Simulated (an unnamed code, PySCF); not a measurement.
# The cost of calculations on C3H8BN

C3H8BN (SMILES C=CBNC) has 13 atoms, and is taken here as neutral and with spin multiplicity 1. A run at the MP2/aug-cc-pVTZ level (414 basis functions) finished in the unnamed code, on 4 threads of an Arm Neoverse V1.

Neighbour distances include: C–N 1.44 Å, C–C 1.34 Å, B–N 1.39 Å, B–C 1.57 Å. NMR calculations, computed with PySCF 2.14.0 (with in-house routines). Settings: pcSseg-2 (292 functions); density fitting. Each one ran with 1 thread of an Arm Neoverse V2.
- KT3: 45 s; mean C shielding 79.5 ppm, mean H shielding 26.89 ppm, HOMO–LUMO gap 4.52 eV
- PBE: 43 s; mean C shielding 70.0 ppm, mean H shielding 26.56 ppm, HOMO–LUMO gap 4.44 eV
- B3LYP: 33 s; mean C shielding 69.6 ppm, mean H shielding 26.88 ppm, HOMO–LUMO gap 6.11 eV
- PBE0: 33 s; mean C shielding 74.2 ppm, mean H shielding 26.69 ppm, HOMO–LUMO gap 6.54 eV
- ωB97X-D: 42 s; mean C shielding 73.9 ppm, mean H shielding 26.85 ppm, HOMO–LUMO gap 10.18 eV

At the same numerical settings on the same kind of machine, PBE0 took about 0.76 times as long as PBE. A ratio under one can come from fewer iterations or a quieter host.

Another geometry was used too. Neighbour distances include: C–N 1.44 Å, C–C 1.33 Å, B–N 1.38 Å, B–C 1.56 Å. Single point, run with the unnamed code. Settings: aug-cc-pVTZ (414 functions), MP2 (5 frozen orbitals) on 4 threads of an Arm Neoverse V1. Result: energy −198.31126 hartree, correlation energy −0.82561 hartree.

The MP2/aug-cc-pVTZ run was launched with `dft run input.yaml --threads 4 --pin off --max-ram 10800MiB --backend cpu --events-out ev --progress --plain --runs-dir out`.

Times are wall-clock times, each measured once on a shared host, where other jobs can slow it. The unnamed code was a development build of December 2026. The results hold for the settings shown, and need not be converged.
